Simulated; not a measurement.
# What PBEsol and r²SCAN cost for Ca2TiTe4

The system is a crystal of composition Ca2TiTe4. A relaxation of cell and atoms at the r²SCAN+rVV10 level (7 atoms, 6×6×6 k mesh) took 2.3 min, on 4 threads of an Arm Neoverse V1. Every run below took under five minutes.

Starting cell: 7 atoms, space group R-3m, edges of 14.874 Å, angles of 15.4°, 28.89 Å³ per atom. Relaxation of cell and atoms, computed with an electronic-structure code. Settings: plane waves to 500 eV with PAW; a 6×6×6 k mesh; no spin polarisation. r²SCAN+rVV10 took 2.3 min on 4 threads of an Arm Neoverse V1. Result: relaxed volume 30.45 Å³/atom, no gap.

Starting cell: 7 atoms, space group P1, edges of 14.943, 14.973 and 15.031 Å, angles of 15.1°, 15.1° and 15.2°, 28.58 Å³ per atom. Relaxation of cell and atoms, run with an electronic-structure code. Settings: plane waves to 420 eV with PAW; a 6×6×6 k mesh; no spin polarisation. PBEsol took 2.7 min on 4 threads of an Arm Neoverse V1. Result: relaxed volume 28.85 Å³/atom, no gap.

The r²SCAN+rVV10 run was launched with `dft run input.yaml --threads 4 --pin off --max-ram 4608MiB --backend cpu --events-out ev --progress --plain --runs-dir out`.

Times are wall-clock times, each measured once on a shared host, where other jobs can slow it. The program was a development build of December 2026, and later builds may differ in speed. Results belong to these settings; their convergence is not shown here.
